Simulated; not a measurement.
# How long does PBE0 take for C4H7CuN2Se?

C4H7CuN2Se has 15 atoms, and is taken here with a charge of +1 and with spin multiplicity 2. A run at the PBE0-D4/def2-TZVP level (321 basis functions) needed 28 s, on 4 threads of an Arm Neoverse V1. Every run below took under a minute.

Neighbour distances include: Cu–Se 2.27 Å, C–Se 1.97 Å, Cu–C 1.91 Å, C–N 1.35 to 1.38 Å. Single points, run with an electronic-structure code. Settings: def2-TZVP (321 functions); unrestricted; no search from other starts. Each one ran with 4 threads of an Arm Neoverse V1.

| Method | Energy (hartree) | Wall time | Notes |
| --- | --- | --- | --- |
| PBE-D4 | −4307.21908 | 13 s | started from an earlier run |
| r²SCAN-D4 | −4307.96275 | 32 s | started from an earlier run |
| PBE0-D4 | −4307.29959 | 28 s |  |

No ratio to PBE-D4 is drawn for r²SCAN-D4 or PBE0-D4, because of different settings or a start from an earlier run.

The PBE0-D4 run was launched with `dft run in.yaml --threads 4 --pin off --events-out ev --progress --plain --max-ram 4787MiB`.

Each time is the wall time of a single run on a shared host, where other jobs can slow it. The program was a development build of December 2026, and later builds may differ in speed. The results hold for the settings shown, and need not be converged.
